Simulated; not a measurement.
# What PBE and PBE0 cost for C8H14In2

C8H14In2 has 24 atoms, and is taken here as neutral and with spin multiplicity 3, which need not be its ground state. A run at the PBE0-D4/def2-TZVP level (432 basis functions) took 9.0 s, on one NVIDIA H100 GPU and 2 threads of an AMD EPYC 7R13 (Zen 3).

Neighbour distances: In–In 3.28 Å, In–C 2.17 to 2.35 Å, C–C 1.24 Å, C–H 1.08 to 1.11 Å. Single points, computed with an electronic-structure code. Settings: def2-TZVP (432 functions); unrestricted; no search from other starts; density fitting; core potential. Each one ran with one NVIDIA H100 GPU and 2 threads of an AMD EPYC 7R13 (Zen 3).

| Method | Energy (hartree) | Wall time | Notes |
| --- | --- | --- | --- |
| PBE-D4 | −692.97440 | 4.0 s | started from an earlier run |
| r²SCAN-D4 | −693.33346 | 9.5 s | started from an earlier run |
| PBE0-D4 | −692.99194 | 9.0 s |  |

No ratio to PBE-D4 is drawn for r²SCAN-D4 or PBE0-D4, because of different settings or a start from an earlier run.

The PBE0-D4 run was launched with `dft run in.yaml --threads 2 --pin off --events-out ev --progress --plain --max-ram 22528MiB --backend cuda --devices 0, --max-vram 18GiB`.

Each time is the wall time of a single run on a shared host, where other jobs can slow it. Other jobs may have used the GPU too. The times of the program are those of a development build of December 2026. Results belong to these settings; their convergence is not shown here.
